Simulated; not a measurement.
The cost of calculations on SiOClF2

SiOClF2 has 5 atoms, and is taken here with a charge of −1 and with spin multiplicity 1. A run at the CCSD(T)/def2-SVP level (78 basis functions) needed 3.3 s, on 1 thread of an Arm Neoverse V1. Every run below took under a minute.

Neighbour distances: Si–Cl 2.15 Å, Si–F 1.65 Å, Si–O 1.54 Å. Single points, run with an electronic-structure code. Settings: def2-SVP (78 functions). Each one ran with 1 thread of an Arm Neoverse V1.

Method   Energy (hartree)  Correlation energy (hartree)  Wall time  Notes
BLYP     −1024.38238       –                             1.5 s
PBE      −1023.81755       –                             1.5 s
r²SCAN   −1024.25552       –                             3.9 s
HF       −1021.97178       –                             0.64 s
B3LYP    −1024.44842       –                             2.1 s
PBE0-D4  −1023.88649       –                             2.1 s
ωB97M-V  −1024.32374       –                             11 s
B2PLYP   −1023.94463       –                             3.6 s      13 frozen orbitals
MP2      −1022.75124       −0.77946                      0.89 s     13 frozen orbitals
RPA@PBE  −1023.06597       −1.14472                      2.8 s      13 frozen orbitals
CCSD(T)  −1022.78120       −0.80942                      3.3 s      13 frozen orbitals

At the same numerical settings on the same kind of machine, ωB97M-V took about 7.5 times as long as BLYP, B2PLYP about 2.4 times and RPA@PBE about 1.8 times. No ratio to BLYP is drawn for MP2 or CCSD(T), because of different settings or a very short run. MP2 gives 96 % of the correlation energy of CCSD(T).

The CCSD(T) run was launched with:
    dft run input.yaml --threads 1 --pin off --max-ram 3480MiB --events-out events.jsonl --progress --plain --runs-dir runs

Each time is the wall time of a single run on a shared host, where other jobs can slow it. The times of the program are those of a development build of December 2026. Unless noted, its times include a search for a lower state from other starts. The results hold for the settings shown, and need not be converged.
